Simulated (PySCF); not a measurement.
# The cost of calculations on C4H9ClOSi

C4H9ClOSi (SMILES C=CC[SiH](O)CCl) has 16 atoms, and is taken here as neutral and with spin multiplicity 1. An NMR calculation at the PBE0/pcSseg-1 level (178 basis functions) finished in 48 s in PySCF, on 1 thread of an Arm Neoverse N1.

Neighbour distances include: C–Cl 1.79 Å, Si–O 1.62 Å, Si–C 1.91 to 1.92 Å, C–C 1.32 to 1.49 Å. NMR calculations, run with PySCF 2.14.0 (with in-house routines). Settings: pcSseg-1 (178 functions); density fitting. Hardware for each run: 1 thread of an Arm Neoverse N1.

| Method | Mean C shielding (ppm) | Mean H shielding (ppm) | HOMO–LUMO gap (eV) | Wall time | Notes |
| --- | --- | --- | --- | --- | --- |
| HCTH407 | 105.1 | 27.99 | 5.24 | 47 s |  |
| PBE0 | 106.1 | 28.01 | 7.29 | 48 s | also field gradients and fields on a grid |

No ratio is drawn from the two times, since the runs differ in settings.

Times are wall-clock times, each measured once on a host shared with other jobs, which makes it rough. The results hold for the settings shown, and need not be converged.
